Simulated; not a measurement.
The cost of calculations on N2H3O

N2H3O (SMILES N.[N][O]) has 6 atoms, and is taken here as neutral and with spin multiplicity 2. A run at the r²SCAN-D4/def2-SVP level (57 basis functions) finished in 1.9 s, on 1 thread of an Arm Neoverse V1. Every run below took under ten seconds.

Neighbour distances: N–O 1.19 Å, N–H 1.01 Å. No bond of normal length joins NH3 and NO, which come within 1.94 Å. Single points, run with an electronic-structure code. Settings: unrestricted. Each run used 1 thread of an Arm Neoverse V1.

Method     Basis                    Energy (hartree)  Wall time  Notes
r²SCAN-D4  def2-SVP (57 functions)  −186.18705        1.9 s      no search from other starts
HF         STO-3G (18 functions)    −182.96033        0.14 s

No cost ratio is given, since the runs differ in settings.

The r²SCAN-D4/def2-SVP run was launched with:
    dft run input.yaml --threads 1 --pin off --max-ram 2610MiB --events-out events.jsonl --progress --plain --runs-dir runs

Each time is the wall time of a single run on a host shared with other jobs, which makes it rough. The times of the program are those of a development build of December 2026. Unless noted, its times include a search for a lower state from other starts. The results hold for the settings shown, and need not be converged.
